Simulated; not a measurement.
# What PBE and PBE0 cost for Al4O6

Al4O6 has 10 atoms, and is taken here with a charge of −1 and with spin multiplicity 2. A run at the PBE0-D4/def2-TZVPD level (412 basis functions) took 38 s, on 4 threads of an Arm Neoverse V2.

Neighbour distances: Al–Al 2.68 Å, Al–O 1.74 Å. Single points, run with an electronic-structure code. Settings: def2-TZVPD (412 functions); unrestricted; no search from other starts. Hardware for each run: 4 threads of an Arm Neoverse V2.
- PBE-D4 (started from an earlier run): 15 s; energy −1420.93354 hartree
- CAM-B3LYP-D4 (started from an earlier run): 30 s; energy −1421.81453 hartree
- PBE0-D4: 38 s; energy −1420.98675 hartree

No ratio to PBE-D4 is drawn for CAM-B3LYP-D4 or PBE0-D4, because of different settings or a start from an earlier run.

The starting geometry is the same as above. Geometry optimisation, run with an electronic-structure code. Settings: def2-SVPD (234 functions); unrestricted; no search from other starts. r²SCAN-D4 took 44 s on 4 threads of an Arm Neoverse V2. Result: energy −1420.74936 hartree.

The PBE0-D4/def2-TZVPD run was launched with `dft run in.yaml --threads 4 --pin off --events-out ev --progress --plain --max-ram 8704MiB`.

Times are wall-clock times, each measured once on a shared host, where other jobs can slow it. The times of the program are those of a development build of December 2026. Results belong to these settings; their convergence is not shown here.
